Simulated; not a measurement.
How long does CCSD(T) take for C3H8Ge2S?

C3H8Ge2S (SMILES CC#[C][GeH2][S][GeH3]) has 14 atoms, and is taken here as neutral and with spin multiplicity 1. A run at the CCSD(T)/def2-SVP level (164 basis functions) needed 73 s, on 4 threads of an Arm Neoverse V1. Every run below took under five minutes.

Neighbour distances include: Ge–S 2.23 Å, Ge–C 1.89 Å, C–C 1.22 to 1.45 Å, Ge–H 1.53 to 1.54 Å. Single points, run with an electronic-structure code. Each one ran with 4 threads of an Arm Neoverse V1.

Method   Basis                       Energy (hartree)  Correlation energy (hartree)  Wall time  Notes
MP2      def2-TZVPP (343 functions)  −4667.74536       −1.16828                      14 s       26 frozen orbitals
CCSD(T)  def2-SVP (164 functions)    −4666.84796       −1.06815                      73 s       26 frozen orbitals

No cost ratio is given, since the runs differ in settings.

Another geometry was used too. Neighbour distances include: Ge–S 2.20 to 2.22 Å, Ge–C 1.89 Å, C–C 1.21 to 1.44 Å, Ge–H 1.50 to 1.51 Å. Single point, computed with an electronic-structure code. Settings: def2-SVP (164 functions); no search from other starts. r²SCAN-D4 took 3.0 s on 4 threads of an Arm Neoverse V1. Result: energy −4670.46626 hartree.

The CCSD(T)/def2-SVP run was launched with:
    dft run input.yaml --threads 4 --pin off --max-ram 7830MiB --events-out events.jsonl --progress --plain --runs-dir runs

Each time is the wall time of a single run on a shared host, where other jobs can slow it. The program was a development build of December 2026, and later builds may differ in speed. Unless noted, its times include a search for a lower state from other starts. The results hold for the settings shown, and need not be converged.
